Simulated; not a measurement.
# The cost of calculations on B2H2OF

B2H2OF has 6 atoms, and is taken here as neutral and with spin multiplicity 2. A run at the CCSD(T)/def2-TZVPP level (152 basis functions) took 87 s, on 2 threads of an Arm Neoverse V1. Every run below took under five minutes.

Neighbour distances: B–O 1.37 to 1.39 Å, B–B 1.60 Å, F–H 0.93 Å, B–H 1.18 Å. No bond of normal length joins B2HO and HF, which come within 1.81 Å. Single points, computed with an electronic-structure code. Settings: def2-TZVPP (152 functions); unrestricted. Each one ran with 2 threads of an Arm Neoverse V1.
- PBE-D4: 2.1 s; energy −225.74284 hartree
- r²SCAN-D4: 4.4 s; energy −225.88684 hartree
- B3LYP-D4: 2.9 s; energy −226.01336 hartree
- PBE0-D4: 2.8 s; energy −225.75107 hartree
- ωB97M-V: 8.5 s; energy −225.92663 hartree
- CCSD(T) (4 frozen orbitals): 87 s; energy −225.58378 hartree, correlation energy −0.70336 hartree

No ratio to PBE-D4 is drawn for the higher levels, because of different settings or searches for a lower state.

The CCSD(T) run was launched with `dft run in.yaml --threads 2 --pin off --events-out ev --progress --plain --max-ram 4352MiB`.

Times are wall-clock times, each measured once on a host shared with other jobs, which makes it rough. The times of the program are those of a development build of December 2026. Unless noted, its times include a search for a lower state from other starts. Results belong to these settings; their convergence is not shown here.
